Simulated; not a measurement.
# How long does RPA@PBE0 take for C4H7F3?

C4H7F3 has 14 atoms, and is taken here with a charge of −1 and with spin multiplicity 2. A run at the RPA@PBE0/aug-cc-pVDZ level (224 basis functions) finished in 90 s, on 4 threads of an Intel Xeon Platinum 8375C (Ice Lake).

Neighbour distances: C–F 1.36 to 1.39 Å, C–C 1.51 to 1.52 Å, C–H 1.09 to 1.10 Å. Single points, run with an electronic-structure code. Settings: unrestricted. Hardware for each run: 4 threads of an Intel Xeon Platinum 8375C (Ice Lake).
- PBE-QIDH (ANO-RCC-VTZP, 308 functions; 7 frozen orbitals; density fitting; also forces): 84 s; energy −456.14177 hartree
- RPA@PBE0 (aug-cc-pVDZ, 224 functions; 7 frozen orbitals): 90 s; energy −455.55972 hartree, correlation energy −1.70358 hartree

No ratio is drawn from the two times, since the runs differ in settings.

The RPA@PBE0/aug-cc-pVDZ run was launched with `dft run in.yaml --threads 4 --pin off --events-out ev --progress --plain --max-ram 11315MiB`.

Each time is the wall time of a single run on a shared host, where other jobs can slow it. The times of the program are those of a development build of December 2026. Unless noted, its times include a search for a lower state from other starts. Results belong to these settings; their convergence is not shown here.
